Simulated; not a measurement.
# How long does r²SCAN take for NiP?

The system is a crystal of composition NiP. A relaxation of cell and atoms at the r²SCAN level (4 atoms, 6×6×4 k mesh) finished in 9.7 s, on 1 thread of an AMD EPYC 9R45 (Zen 5). Every run below took under a minute.

Starting cell: 4 atoms, space group P6_3/mmc, edges of 3.687, 3.687 and 4.973 Å, angles of 90°, 90° and 120°, 14.64 Å³ per atom. Relaxation of cell and atoms, computed with an electronic-structure code. Settings: plane waves to 500 eV with PAW; a 6×6×4 k mesh; no spin polarisation. r²SCAN took 9.7 s on 1 thread of an AMD EPYC 9R45 (Zen 5). Result: relaxed volume 12.36 Å³/atom, no gap.

Starting cell: 4 atoms, space group P6_3/mmc, edges of 3.679, 3.679 and 4.879 Å, angles of 90°, 90° and 120°, 14.30 Å³ per atom. Relaxation of cell and atoms, run with an electronic-structure code. Settings: plane waves to 420 eV with PAW; a 6×6×4 k mesh; no spin polarisation. PBEsol took 9.9 s on 1 thread of an Arm Neoverse V2. Result: relaxed volume 12.14 Å³/atom, no gap.

The r²SCAN run was launched with `dft run input.yaml --threads 1 --pin off --max-ram 2560MiB --backend cpu --events-out ev --progress --plain --runs-dir out`.

Times are wall-clock times, each measured once on a shared host, where other jobs can slow it. The times of the program are those of a development build of December 2026. Results belong to these settings; their convergence is not shown here.
